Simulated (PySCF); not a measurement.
# What BLYP and TPSSh cost for CeH2O

CeH2O has 4 atoms, and is taken here with a charge of +3 and with spin multiplicity 1. A run at the TPSSh level (57 basis functions) finished in 2.3 s in PySCF, on 2 threads of an Arm Neoverse V1, building on an earlier run. Every run below took under ten seconds.

Neighbour distances: Ce–O 2.32 Å, O–H 1.01 Å. Single points with forces, run with PySCF 2.14.0. Settings: Ce lcecp-1-SVP with ECP47, O def2-SVP, H def2-SVP (57 functions); density fitting; one f electron in the core, outside the multiplicity; started from an earlier run. Each run used 2 threads of an Arm Neoverse V1.

| Method | Energy (hartree) | HOMO–LUMO gap (eV) | Wall time |
| --- | --- | --- | --- |
| BLYP | −107.27615 | 4.46 | 1.9 s |
| M06-L | −107.32361 | 5.36 | 2.5 s |
| TPSSh | −107.32290 | 5.84 | 2.3 s |
| ωB97X | −107.31027 | 12.13 | 2.1 s |

No ratio to BLYP is drawn for M06-L, TPSSh or ωB97X, because of a start from an earlier run.

The TPSSh run was launched with `OMP_NUM_THREADS=2 python run.py`.

Times are wall-clock times, each measured once on a shared host, where other jobs can slow it. Results belong to these settings; their convergence is not shown here.
